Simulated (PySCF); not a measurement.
C2H6B2F2O2: results and run times by method

C2H6B2F2O2 (SMILES COB(OC)B(F)F) has 14 atoms, and is taken here as neutral and with spin multiplicity 1. An NMR calculation at the PBE0/pcSseg-1 level (166 basis functions) finished in 55 s in PySCF, on 1 thread of an Intel Xeon at 2.5 GHz. Every run below took under five minutes.

Neighbour distances include: C–O 1.40 to 1.41 Å, B–F 1.32 to 1.33 Å, B–O 1.35 to 1.36 Å, B–B 1.72 Å. NMR calculations, run with PySCF 2.14.0 (with in-house routines). Settings: pcSseg-1 (166 functions); density fitting. Each one ran with 1 thread of an Intel Xeon at 2.5 GHz.

Method     Mean C shielding (ppm)  Mean H shielding (ppm)  HOMO–LUMO gap (eV)  Wall time  Notes
CAM-B3LYP  128.4                   27.63                   10.90               72 s
PBE0       130.5                   27.49                   8.19                55 s       continuum solvent, chloroform

No ratio is drawn from the two times, since the runs differ in settings.

Times are wall-clock times, each measured once on a shared host, where other jobs can slow it. Results belong to these settings; their convergence is not shown here.
